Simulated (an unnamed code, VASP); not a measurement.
# The cost of calculations on Mg3Yb

The system is a crystal of composition Mg3Yb. A run at the r²SCAN level (8 atoms, 5×5×5 k mesh) needed 4.1 min in the unnamed code, on 1 thread of an Arm Neoverse N1.

Starting cell: 4 atoms, space group Fm-3m, edges of 5.069 Å, angles of 60°, 23.03 Å³ per atom. Relaxation of cell and atoms, computed with VASP 6.6.1. Settings: plane waves to 600 eV with PAW (Mg, Yb); a 4×4×4 k mesh; no spin polarisation; PBE+U (U = 5.94 eV on Yb). Result: relaxed volume 25.58 Å³/atom, no gap.

Another cell: 8 atoms, space group Fm-3m, edges of 8.731, 5.041 and 5.041 Å, angles of 90°, 54.7° and 90°, 22.64 Å³ per atom. Single point with forces, stress and fields on a grid, run with the unnamed code. Settings: plane waves to 500 eV with PAW; a 5×5×5 k mesh; spin-polarised. r²SCAN took 4.1 min on 1 thread of an Arm Neoverse N1. Result: no gap, pressure 3.9 GPa.

The r²SCAN run was launched with `dft run input.yaml --threads 1 --pin off --max-ram 2560MiB --backend cpu --events-out ev --progress --plain --runs-dir out`.

Times are wall-clock times, each measured once on a host shared with other jobs, which makes it rough. The times of the unnamed code are those of a development build of December 2026. With spin, its times can include a search for a lower state. The results hold for the settings shown, and need not be converged.
